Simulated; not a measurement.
# AsF5 at 2 levels of theory: results, times and hardware

The system is a crystal of composition AsF5. A relaxation of cell and atoms at the r²SCAN level (12 atoms, 6×6×4 k mesh) took 2.6 min, on 1 thread of an Intel Xeon Platinum 8488C (Sapphire Rapids).

Starting cell: 12 atoms, space group P6_3/mmc, edges of 6.015, 6.015 and 6.703 Å, angles of 90°, 90° and 120°, 17.50 Å³ per atom. Relaxations of cell and atoms, run with an electronic-structure code. Settings: a 6×6×4 k mesh; no spin polarisation.

| Method | Basis | Relaxed volume (Å³/atom) | Gap (eV) | Wall time | Hardware |
| --- | --- | --- | --- | --- | --- |
| PBE | PAW, 420 eV | 18.72 | 4.94 | 2.5 min | 1 thread, Arm Neoverse V1 |
| r²SCAN | PAW, 500 eV | 14.70 | 6.02 | 2.6 min | 1 thread, Intel Xeon Platinum 8488C (Sapphire Rapids) |

No cost ratio is given, since the runs differ in hardware and settings.

The r²SCAN run was launched with `dft run input.yaml --threads 1 --pin off --max-ram 2560MiB --backend cpu --events-out ev --progress --plain --runs-dir out`.

Times are wall-clock times, each measured once on a shared host, where other jobs can slow it. The times of the program are those of a development build of December 2026. Gaps are read on the k mesh, which can miss the band edges. Results belong to these settings; their convergence is not shown here.
